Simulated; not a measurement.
# C2H7Te at 2 levels of theory: results, times and hardware

C2H7Te has 10 atoms, and is taken here with a charge of +1 and with spin multiplicity 1. A run at the r²SCAN-D4/def2-SVP level (89 basis functions) took 1.5 s, on 2 threads of an Arm Neoverse V1.

Neighbour distances: C–Te 2.16 Å, C–C 1.31 Å, Te–H 1.63 to 1.76 Å, C–H 1.08 to 1.09 Å. Single points, run with an electronic-structure code. Each run used 2 threads of an Arm Neoverse V1.

| Method | Basis | Energy (hartree) | Wall time | Notes |
| --- | --- | --- | --- | --- |
| r²SCAN-D4 | def2-SVP (89 functions) | −347.95478 | 1.5 s | no search from other starts; core potential |
| HF | STO-3G (44 functions) | −6625.51591 | 0.28 s |  |

No cost ratio is given, since the runs differ in settings.

The r²SCAN-D4/def2-SVP run was launched with `dft run input.yaml --threads 2 --pin off --max-ram 4350MiB --events-out events.jsonl --progress --plain --runs-dir runs`.

Each time is the wall time of a single run on a shared host, where other jobs can slow it. The program was a development build of December 2026, and later builds may differ in speed. Unless noted, its times include a search for a lower state from other starts. The results hold for the settings shown, and need not be converged.
